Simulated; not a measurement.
# How long does PBE0 take for TaTe2?

TaTe2 has 3 atoms, and is taken here with a charge of −1 and with spin multiplicity 1. A run at the PBE0-D4/def2-TZVPD level (161 basis functions) finished in 8.0 s, on 4 threads of an Arm Neoverse V2, building on an earlier run.

Neighbour distances: Ta–Te 2.68 Å, Te–Te 2.74 Å. Single points, computed with an electronic-structure code. Settings: def2-TZVPD (161 functions); no search from other starts; core potential; started from an earlier run. Each one ran with 4 threads of an Arm Neoverse V2.

| Method | Energy (hartree) | HOMO–LUMO gap (eV) | Wall time |
| --- | --- | --- | --- |
| PBE-D4 | −593.09601 | – | 2.5 s |
| r²SCAN-D4 | −593.29280 | 0.27 | 13 s |
| PBE0-D4 | −593.07131 | 1.45 | 8.0 s |

No ratio to PBE-D4 is drawn for r²SCAN-D4 or PBE0-D4, because of a start from an earlier run. The highest filled level lies above zero in at least one run, where the extra charge is then held only by the finite basis.

The PBE0-D4 run was launched with `dft run in.yaml --threads 4 --pin off --events-out ev --progress --plain --max-ram 3916MiB`.

Each time is the wall time of a single run on a shared host, where other jobs can slow it. The program was a development build of December 2026, and later builds may differ in speed. Results belong to these settings; their convergence is not shown here.
